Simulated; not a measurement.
# CF3HfNO at 2 levels of theory: results, times and hardware

CF3HfNO has 7 atoms, and is taken here as neutral and with spin multiplicity 1. A run at the CCSD(T)/def2-SVP level (116 basis functions) finished in 16 s, on 2 threads of an Intel Xeon 6975P-C (Granite Rapids). Every run below took under a minute.

Neighbour distances: Hf–F 1.90 Å, Hf–O 1.97 Å, C–O 1.27 Å, C–N 1.16 Å. Single points, run with an electronic-structure code. Settings: core potential. Each run used 2 threads of an Intel Xeon 6975P-C (Granite Rapids).
- MP2 (def2-TZVPP, 242 functions; 6 frozen orbitals): 3.9 s; energy −515.12339 hartree, correlation energy −1.62618 hartree
- CCSD(T) (def2-SVP, 116 functions; 6 frozen orbitals): 16 s; energy −514.16351 hartree, correlation energy −1.26880 hartree

No ratio is drawn from the two times, since the runs differ in settings.

The CCSD(T)/def2-SVP run was launched with `dft run input.yaml --threads 2 --pin off --max-ram 5220MiB --events-out events.jsonl --progress --plain --runs-dir runs`.

Times are wall-clock times, each measured once on a host shared with other jobs, which makes it rough. The program was a development build of December 2026, and later builds may differ in speed. Unless noted, its times include a search for a lower state from other starts. The results hold for the settings shown, and need not be converged.
